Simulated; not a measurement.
# Timings for C2H4AlN: revPBE and BHLYP

C2H4AlN (SMILES N=[C]1[CH2][AlH]1) has 8 atoms, and is taken here as neutral and with spin multiplicity 3, which need not be its ground state. A run at the BHLYP-D4/cc-pVTZ-DK level (180 basis functions) finished in 22 s, on 2 threads of an Arm Neoverse V1. Every run below took under a minute.

Neighbour distances include: Al–C 1.91 to 1.94 Å, C–N 1.26 Å, C–C 1.52 Å, Al–H 1.58 Å. Single point, run with an electronic-structure code. Settings: aug-cc-pVDZ (132 functions); unrestricted. revPBE took 7.0 s on 2 threads of an Arm Neoverse V1. Result: energy −375.55100 hartree.

Another geometry was used too. Neighbour distances include: Al–C 1.94 to 2.03 Å, C–N 1.19 Å, C–C 1.66 Å, Al–H 1.45 Å. The geometry need not be a minimum. Single point with forces, computed with an electronic-structure code. Settings: cc-pVTZ-DK (180 functions); unrestricted; no search from other starts. BHLYP-D4 took 22 s on 2 threads of an Arm Neoverse V1. Result: energy −376.05081 hartree, dipole 1.40 D.

The BHLYP-D4/cc-pVTZ-DK run was launched with `dft run in.yaml --threads 2 --pin off --events-out ev --progress --plain --max-ram 4352MiB`.

Times are wall-clock times, each measured once on a host shared with other jobs, which makes it rough. The times of the program are those of a development build of December 2026. Unless noted, its times include a search for a lower state from other starts. Results belong to these settings; their convergence is not shown here.
